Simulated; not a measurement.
The cost of calculations on C2H8InN

C2H8InN (SMILES C[CH2][InH][NH2]) has 12 atoms, and is taken here as neutral and with spin multiplicity 3, which need not be its ground state. A run at the BHLYP/x2c-TZVPPall level (265 basis functions) needed 15 s, on 4 threads of an Intel Xeon Platinum 8581C (Emerald Rapids). Every run below took under a minute.

Neighbour distances include: In–N 2.02 Å, In–C 2.16 Å, C–C 1.52 Å, In–H 1.72 Å. Single point, computed with an electronic-structure code. Settings: x2c-TZVPPall (265 functions); unrestricted. BHLYP took 15 s on 4 threads of an Intel Xeon Platinum 8581C (Emerald Rapids). Result: energy −6016.67554 hartree.

Another geometry was used too. Neighbour distances include: In–N 2.04 Å, In–C 2.25 Å, C–C 1.52 Å, In–H 1.75 Å. Single point, run with an electronic-structure code. Settings: def2-SVP (108 functions); unrestricted; no search from other starts; core potential. r²SCAN-D4 took 3.3 s on 2 threads of an Intel Xeon 6975P-C (Granite Rapids). Result: energy −325.62374 hartree.

The BHLYP/x2c-TZVPPall run was launched with:
    dft run in.yaml --threads 4 --pin off --events-out ev --progress --plain --max-ram 10444MiB

Times are wall-clock times, each measured once on a host shared with other jobs, which makes it rough. The program was a development build of December 2026, and later builds may differ in speed. Unless noted, its times include a search for a lower state from other starts. The results hold for the settings shown, and need not be converged.
